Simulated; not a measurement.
Timings for Si18N23: PBE, HSE06 and more

The system is a supercell of composition Si18N23 with a charge of +2 per cell. A run at the HSE06 level (41 atoms, 1×1×1 shifted k mesh) needed 34 s, on one NVIDIA H100 GPU and 4 threads of an AMD EPYC 7R13 (Zen 3), building on an earlier run. Every run below took under a minute.

Cell: 41 atoms, edges of 7.663, 7.663 and 8.778 Å, angles of 90°, 90° and 120°, 10.89 Å³ per atom. Single points with forces, run with an electronic-structure code. Settings: a 1×1×1 shifted k mesh; spin-polarised; total moment held. Each one ran with one NVIDIA H100 GPU and 4 threads of an AMD EPYC 7R13 (Zen 3).

Method  Basis                         Gap (eV)  Largest force (eV/Å)  Net moment (μB)  Wall time  Notes
PBE     PAW (an earlier set), 420 eV  0.76      0.015                 1.00             2.0 s      started from an earlier run
r²SCAN  PAW (an earlier set), 500 eV  1.24      0.539                 1.00             2.4 s
HSE06   PAW (an earlier set), 420 eV  1.85      0.726                 1.00             34 s       started from an earlier run; also populations, field gradients and analysis of states

No ratio to PBE is drawn for r²SCAN or HSE06, since the runs differ in settings. From PBE to HSE06 the gap goes from 0.76 to 1.85 eV.

Another structure of this composition, at the start: 41 atoms, edges of 7.625, 7.625 and 8.731 Å, angles of 90°, 90° and 120°, 10.72 Å³ per atom. Relaxation of the atoms, run with an electronic-structure code. Further output: populations and analysis of states. Settings: plane waves to 420 eV with PAW; a 1×1×1 shifted k mesh; spin-polarised; symmetry off. HSE06 took 19 s on one NVIDIA GB300 GPU and 8 threads of an Arm Neoverse V2. Result: gap 2.00 eV, net moment 1.00 μB.

The HSE06 (relaxation) run was launched with:
    dft run in.yaml --threads 8 --pin off --max-ram 118750MiB --runs-dir r --events-out ev --progress --plain --backend cuda --devices 0,

Each time is the wall time of a single run on a host shared with other jobs, which makes it rough. Other jobs may have used the GPU too. The times of the program are those of a development build of December 2026. With spin, its times can include a search for a lower state. Gaps lie between the cell's highest filled and lowest empty level on the k mesh. The 1×1×1 mesh is coarse, and a denser one would cost more. The results hold for the settings shown, and need not be converged.
